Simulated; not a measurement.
# Ge19Si5O48 at 2 levels of theory: results, times and hardware

The system is a periodic cell of composition Ge19Si5O48. A run at the HSE06 level (72 atoms, 1×1×1 shifted k mesh) took 22 s, on one NVIDIA GB300 GPU and 8 threads of an Arm Neoverse V2.

Cell: 72 atoms, space group P2, edges of 8.759, 8.759 and 8.525 Å, angles of 90°, 9.08 Å³ per atom. Single point with forces, populations and analysis of states, run with an electronic-structure code. Settings: plane waves to 420 eV with PAW; a 1×1×1 shifted k mesh; no spin polarisation; symmetry off. HSE06 took 22 s on one NVIDIA GB300 GPU and 8 threads of an Arm Neoverse V2. Result: gap 5.34 eV, largest force 0.197 eV/Å.

Starting cell: 72 atoms, space group P1, edges of 8.767, 8.767 and 8.536 Å, angles of 90°, 9.11 Å³ per atom. Relaxation of the atoms and part of the cell, computed with an electronic-structure code. Further output: populations. Settings: plane waves to 420 eV with PAW; a 1×1×1 shifted k mesh; no spin polarisation; symmetry off. PBEsol took 9.5 s on one NVIDIA GB300 GPU and 8 threads of an Arm Neoverse V2. Result: relaxed volume 9.08 Å³/atom, gap 3.32 eV.

The HSE06 run was launched with `dft run in.yaml --threads 8 --pin off --max-ram 118750MiB --runs-dir r --events-out ev --progress --plain --backend cuda --devices 0,`.

Each time is the wall time of a single run on a shared host, where other jobs can slow it. Other jobs may have used the GPU too. The program was a development build of December 2026, and later builds may differ in speed. Gaps are read on the k mesh, which can miss the band edges. The 1×1×1 mesh is coarse, and a denser one would cost more. Results belong to these settings; their convergence is not shown here.
